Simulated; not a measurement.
# Timings for GaSi2H6F: r²SCAN, CCSD(T) and more

GaSi2H6F (SMILES F[SiH2][SiH2][GaH2]) has 10 atoms, and is taken here as neutral and with spin multiplicity 1. A run at the CCSD(T)/def2-SVP level (112 basis functions) needed 5.4 s, on 2 threads of an Intel Xeon 6975P-C (Granite Rapids). Every run below took under ten seconds.

Neighbour distances include: Ga–Si 2.42 Å, Si–Si 2.33 Å, Si–F 1.70 Å, Ga–H 1.56 Å. Single points, run with an electronic-structure code. Each one ran with 2 threads of an Intel Xeon 6975P-C (Granite Rapids).

| Method | Basis | Energy (hartree) | Correlation energy (hartree) | Wall time | Notes |
| --- | --- | --- | --- | --- | --- |
| MP2 | def2-TZVPP (247 functions) | −2604.88570 | −0.73505 | 4.2 s | 20 frozen orbitals |
| CCSD(T) | def2-SVP (112 functions) | −2604.23022 | −0.66178 | 5.4 s | 20 frozen orbitals |

No ratio is drawn from the two times, since the runs differ in settings.

Another geometry was used too. Neighbour distances include: Ga–Si 2.41 Å, Si–Si 2.33 Å, Si–F 1.61 Å, Ga–H 1.62 Å. Single point, computed with an electronic-structure code. Settings: def2-SVP (112 functions); no search from other starts. r²SCAN-D4 took 1.1 s on 2 threads of an Intel Xeon 6975P-C (Granite Rapids). Result: energy −2606.69613 hartree, HOMO–LUMO gap 4.24 eV.

The CCSD(T)/def2-SVP run was launched with `dft run input.yaml --threads 2 --pin off --max-ram 4350MiB --events-out events.jsonl --progress --plain --runs-dir runs`.

Times are wall-clock times, each measured once on a shared host, where other jobs can slow it. The program was a development build of December 2026, and later builds may differ in speed. Unless noted, its times include a search for a lower state from other starts. Results belong to these settings; their convergence is not shown here.
